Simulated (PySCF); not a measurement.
C3H6F3NSi at 2 levels of theory: results, times and hardware

C3H6F3NSi (SMILES C=N[SiH](C)C(F)(F)F) has 14 atoms, and is taken here as neutral and with spin multiplicity 1. An NMR calculation at the PBE0/pcSseg-1 level (173 basis functions) took 29 s in PySCF, on 1 thread of an Intel Xeon Platinum 8259CL (Cascade Lake). Every run below took under a minute.

Neighbour distances include: Si–N 1.75 Å, Si–C 1.86 to 1.93 Å, C–F 1.34 to 1.35 Å, C–N 1.26 Å. NMR calculations, computed with PySCF 2.14.0 (with in-house routines). Settings: pcSseg-1 (173 functions); density fitting. Each run used 1 thread of an Intel Xeon Platinum 8259CL (Cascade Lake).

Method   Mean C shielding (ppm)  Mean H shielding (ppm)  HOMO–LUMO gap (eV)  Wall time  Notes
PBE0     81.8                    27.32                   6.20                29 s       also field gradients
ωB97X-D  81.8                    27.48                   9.99                33 s

No cost ratio is given, since the runs differ in settings.

Each time is the wall time of a single run on a shared host, where other jobs can slow it. Results belong to these settings; their convergence is not shown here.
